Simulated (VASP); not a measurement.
The cost of calculations on BeSi15C16H

The system is a supercell of composition BeSi15C16H with a charge of +1 per cell. A run at the HSE06 level (33 atoms, 1×1×1 shifted k mesh) took 3.8 min in VASP, with 1 MPI rank on an AMD EPYC (Zen 5). Every run below took under five minutes.

Cell: 33 atoms, edges of 6.188, 6.188 and 10.129 Å, angles of 90°, 90° and 120°, 10.18 Å³ per atom. Single points with forces and stress, computed with VASP 6.6.1. Settings: no spin polarisation. Each one ran with 1 MPI rank on an AMD EPYC (Zen 5).

Method  Basis                       k mesh         Largest force (eV/Å)  Wall time  Notes
PBE     PAW (Be, C, H, Si), 520 eV  1×1×1          3.016                 41 s
r²SCAN  PAW (Be, C, H, Si), 580 eV  1×1×1 shifted  0.368                 3.8 min    symmetry off
HSE06   PAW (Be, C, H, Si), 520 eV  1×1×1 shifted  0.400                 3.8 min    PRECFOCK = Fast; symmetry off

No ratio to PBE is drawn for r²SCAN or HSE06, since the runs differ in settings. The times of r²SCAN and HSE06 include a first step with PBE, which took 64 s and 55 s.

Each step of the HSE06 run was launched with:
    mpirun -np 1 vasp_std > vasp.out

Each time is the wall time of a single run on a host shared with other jobs, which makes it rough. The 1×1×1 mesh is coarse, and a denser one would cost more. The results hold for the settings shown, and need not be converged.
